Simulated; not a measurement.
# The cost of calculations on AsTe4

AsTe4 has 5 atoms, and is taken here with a charge of +1 and with spin multiplicity 1. A run at the CCSD(T)/def2-SVP level (136 basis functions) needed 64 s, on 4 threads of an Arm Neoverse V2, building on an earlier run.

Neighbour distances: Te–Te 2.71 Å, As–Te 2.75 Å. Single points, run with an electronic-structure code. Settings: no search from other starts; core potential; started from an earlier run. Hardware for each run: 4 threads of an Arm Neoverse V2.
- PBE-D4 (def2-TZVP, 248 functions; also forces): 4.2 s; energy −3307.52243 hartree, HOMO–LUMO gap 1.08 eV
- r²SCAN-D4 (def2-TZVP, 248 functions): 8.0 s; energy −3308.25544 hartree, HOMO–LUMO gap 1.19 eV
- BHLYP-D4 (def2-TZVP, 248 functions): 12 s; energy −3307.58481 hartree, HOMO–LUMO gap 3.48 eV
- HSE06-D4 (def2-TZVP, 248 functions): 8.5 s; energy −3307.62080 hartree, HOMO–LUMO gap 1.58 eV
- PBE0-D4 (def2-TZVP, 248 functions): 11 s; energy −3307.62254 hartree, HOMO–LUMO gap 2.27 eV
- CCSD(T) (def2-SVP, 136 functions; 25 frozen orbitals): 64 s; energy −3302.46333 hartree, correlation energy −0.78192 hartree

No ratio to PBE-D4/def2-TZVP is drawn for the higher levels, since the runs differ in settings.

The CCSD(T)/def2-SVP run was launched with `dft run in.yaml --threads 4 --pin off --events-out ev --progress --plain --max-ram 4787MiB`.

Each time is the wall time of a single run on a host shared with other jobs, which makes it rough. The times of the program are those of a development build of December 2026. The results hold for the settings shown, and need not be converged.
